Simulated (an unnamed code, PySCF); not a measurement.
# Timings for CH10OSi3: CCSD(T) and more

CH10OSi3 (SMILES C[SiH2][SiH](O)[SiH3]) has 15 atoms, and is taken here as neutral and with spin multiplicity 1. A run at the CCSD(T)/def2-SVP level (132 basis functions) took 28 s in the unnamed code, on 2 threads of an Intel Xeon at 2.5 GHz (Skylake/Cascade Lake).

Neighbour distances include: Si–Si 2.31 to 2.32 Å, Si–O 1.64 Å, Si–C 1.90 Å, Si–H 1.47 to 1.48 Å. NMR calculations, run with PySCF 2.14.0 (with in-house routines). Settings: density fitting. Each one ran with 1 thread of an Arm Neoverse V1.

| Method | Basis | Mean C shielding (ppm) | Mean H shielding (ppm) | HOMO–LUMO gap (eV) | Notes |
| --- | --- | --- | --- | --- | --- |
| PBE | pcSseg-1 (156 functions) | 193.5 | 29.12 | 4.88 |  |
| PBE0 | ANO-RCC-VDZP (132 functions) | 201.0 | 29.07 | 6.82 | continuum solvent, tetrahydrofuran |

Another geometry was used too. Neighbour distances include: Si–Si 2.34 to 2.35 Å, Si–O 1.68 Å, Si–C 1.89 Å, Si–H 1.50 Å. Single points, run with the unnamed code. Each one ran with 2 threads of an Intel Xeon at 2.5 GHz (Skylake/Cascade Lake).

| Method | Basis | Energy (hartree) | Correlation energy (hartree) | Wall time | Notes |
| --- | --- | --- | --- | --- | --- |
| MP2 | def2-TZVPP (328 functions) | −986.27773 | −0.79927 | 25 s | 17 frozen orbitals |
| CCSD(T) | def2-SVP (132 functions) | −985.75666 | −0.73296 | 28 s | 17 frozen orbitals |

No ratio is drawn from the two times, since the runs differ in settings.

Another geometry was used too. Neighbour distances include: Si–Si 2.32 Å, Si–O 1.64 Å, Si–C 1.90 Å, Si–H 1.47 to 1.48 Å. Single point, computed with the unnamed code. Settings: def2-SVP (132 functions); no search from other starts. r²SCAN-D4 took 4.8 s on 2 threads of an Intel Xeon at 2.5 GHz (Skylake/Cascade Lake). Result: energy −987.34238 hartree, HOMO–LUMO gap 5.17 eV.

The CCSD(T)/def2-SVP run was launched with `dft run input.yaml --threads 2 --pin off --max-ram 5220MiB --events-out events.jsonl --progress --plain --runs-dir runs`.

Each time is the wall time of a single run on a host shared with other jobs, which makes it rough. The times of the unnamed code are those of a development build of December 2026. Unless noted, its times include a search for a lower state from other starts. Results belong to these settings; their convergence is not shown here.
